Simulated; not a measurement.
# How long does r²SCAN take for C4H7FSSi?

C4H7FSSi (SMILES CSC1=C[SiH](F)C1) has 14 atoms, and is taken here as neutral and with spin multiplicity 1. A run at the r²SCAN-D4/def2-SVP level (141 basis functions) needed 2.3 s, on 4 threads of an Arm Neoverse V1.

Neighbour distances include: Si–F 1.62 Å, C–S 1.73 to 1.82 Å, Si–C 1.87 to 1.92 Å, C–C 1.35 to 1.51 Å. Single points, run with an electronic-structure code. Hardware for each run: 4 threads of an Arm Neoverse V1.

| Method | Basis | Energy (hartree) | Wall time | Notes |
| --- | --- | --- | --- | --- |
| r²SCAN-D4 | def2-SVP (141 functions) | −943.59662 | 2.3 s | no search from other starts |
| HF | STO-3G (50 functions) | −930.50672 | 0.22 s |  |

No cost ratio is given, since the runs differ in settings.

The r²SCAN-D4/def2-SVP run was launched with `dft run input.yaml --threads 4 --pin off --max-ram 7830MiB --events-out events.jsonl --progress --plain --runs-dir runs`.

Each time is the wall time of a single run on a host shared with other jobs, which makes it rough. The program was a development build of December 2026, and later builds may differ in speed. Unless noted, its times include a search for a lower state from other starts. The results hold for the settings shown, and need not be converged.
